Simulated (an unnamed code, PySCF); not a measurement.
# How long does CCSD(T) take for CH9NOSi2?

CH9NOSi2 has 14 atoms, and is taken here as neutral and with spin multiplicity 1. A run at the CCSD(T)/def2-TZVPP level (303 basis functions) took 3.9 min in the unnamed code, on 8 threads of an Intel Xeon at 2.5 GHz.

Neighbour distances include: Si–O 1.63 to 1.64 Å, Si–N 1.70 Å, C–N 1.45 Å, Si–H 1.48 to 1.49 Å. The geometry need not be a minimum. Single points, computed with the unnamed code. Each run used 8 threads of an Intel Xeon at 2.5 GHz.

| Method | Basis | Energy (hartree) | Correlation energy (hartree) | HOMO–LUMO gap (eV) | Wall time | Notes |
| --- | --- | --- | --- | --- | --- | --- |
| BLYP-D4 | def2-TZVPP (303 functions) | −752.62919 | – | – | 5.5 s |  |
| PBE-D4 | def2-TZVPP (303 functions) | −752.16542 | – | – | 3.4 s |  |
| B97M-V | def2-TZVPP (303 functions) | −752.49816 | – | – | 13 s |  |
| r²SCAN-D4 | def2-TZVPP (303 functions) | −752.53178 | – | – | 9.1 s |  |
| B3LYP-D4 | def2-TZVPP (303 functions) | −752.74948 | – | – | 7.0 s |  |
| PBE0-D4 | def2-TZVPP (303 functions) | −752.24094 | – | 7.35 | 8.0 s |  |
| ωB97M-V | def2-TZVPP (303 functions) | −752.55769 | – | – | 15 s |  |
| B2PLYP | def2-TZVPP (303 functions) | −752.30621 | – | – | 14 s | 13 frozen orbitals |
| MP2 | def2-QZVPP (581 functions) | −751.46752 | −0.93735 | – | 48 s | 13 frozen orbitals |
| RPA@PBE | def2-TZVPP (303 functions) | −751.92406 | −1.48967 | – | 14 s | 13 frozen orbitals |
| CCSD(T) | def2-TZVPP (303 functions) | −751.46363 | −0.96141 | – | 3.9 min | 13 frozen orbitals |

At the same numerical settings on the same kind of machine, B2PLYP/def2-TZVPP took about 4.0 times as long as PBE-D4/def2-TZVPP, RPA@PBE/def2-TZVPP about 4.0 times and CCSD(T)/def2-TZVPP about 69 times. No ratio to PBE-D4/def2-TZVPP is drawn for MP2/def2-QZVPP, since the runs differ in settings.

Another geometry was used too. Neighbour distances include: Si–O 1.66 to 1.67 Å, Si–N 1.72 Å, C–N 1.44 Å, Si–H 1.49 to 1.50 Å. NMR calculations, run with PySCF 2.14.0 (with in-house routines). Settings: density fitting. Each one ran with 1 thread of an Arm Neoverse V1.

| Method | Basis | Mean C shielding (ppm) | Mean H shielding (ppm) | HOMO–LUMO gap (eV) | Notes |
| --- | --- | --- | --- | --- | --- |
| PBE | pcSseg-2 (320 functions) | 144.7 | 27.18 | 5.01 |  |
| PBE0 | pcSseg-1 (144 functions) | 152.0 | 27.51 | 7.44 | continuum solvent, cyclohexane |

The CCSD(T)/def2-TZVPP run was launched with `dft run in.yaml --threads 8 --pin off --events-out ev --progress --plain --max-ram 19148MiB`.

Each time is the wall time of a single run on a host shared with other jobs, which makes it rough. The times of the unnamed code are those of a development build of December 2026. Unless noted, its times include a search for a lower state from other starts. Results belong to these settings; their convergence is not shown here.
